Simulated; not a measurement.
# The cost of calculations on GaBNH7O

GaBNH7O has 11 atoms, and is taken here as neutral and with spin multiplicity 1. A run at the r²SCAN-D4/def2-SVP level (109 basis functions) took 1.5 s, on 2 threads of an Intel Xeon at 2.7 GHz.

Neighbour distances include: Ga–O 1.71 Å, Ga–N 1.99 Å, Ga–B 2.38 Å, B–N 1.60 Å. Single points, computed with an electronic-structure code. Each one ran with 2 threads of an Intel Xeon at 2.7 GHz.

| Method | Basis | Energy (hartree) | Wall time | Notes |
| --- | --- | --- | --- | --- |
| r²SCAN-D4 | def2-SVP (109 functions) | −2083.47519 | 1.5 s | no search from other starts |
| HF | STO-3G (40 functions) | −2056.95381 | 0.26 s |  |

No cost ratio is given, since the runs differ in settings.

The r²SCAN-D4/def2-SVP run was launched with `dft run input.yaml --threads 2 --pin off --max-ram 4350MiB --events-out events.jsonl --progress --plain --runs-dir runs`.

Each time is the wall time of a single run on a shared host, where other jobs can slow it. The times of the program are those of a development build of December 2026. Unless noted, its times include a search for a lower state from other starts. Results belong to these settings; their convergence is not shown here.
